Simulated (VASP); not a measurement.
# Ta2SiO3: results and run times by method

The system is a crystal of composition Ta2SiO3. A run at the r²SCAN level (6 atoms, 10×6×6 k mesh) finished in 10 min in VASP, with 1 MPI rank on an Intel Xeon.

Cell: 6 atoms, space group Amm2, edges of 3.035, 5.343 and 5.343 Å, angles of 78.4°, 90° and 90°, 14.14 Å³ per atom. Single points with forces and stress, run with VASP 6.6.1. Settings: a 10×6×6 k mesh; no spin polarisation. Each one ran with 1 MPI rank on an Intel Xeon.
- PBE (plane waves to 600 eV with PAW (O, Si, Ta_pv)): 2.8 min; no gap, pressure 0.3 GPa, largest force 0.077 eV/Å
- r²SCAN (plane waves to 660 eV with PAW (O, Si, Ta_pv)): 10 min; no gap, pressure −3.5 GPa, largest force 0.357 eV/Å

No cost ratio is given, since the runs differ in settings. The time of r²SCAN includes a first step with PBE, which took 2.7 min.

Each step of the r²SCAN run was launched with `mpirun -np 1 vasp_std > vasp.out`.

Each time is the wall time of a single run on a shared host, where other jobs can slow it. The results hold for the settings shown, and need not be converged.
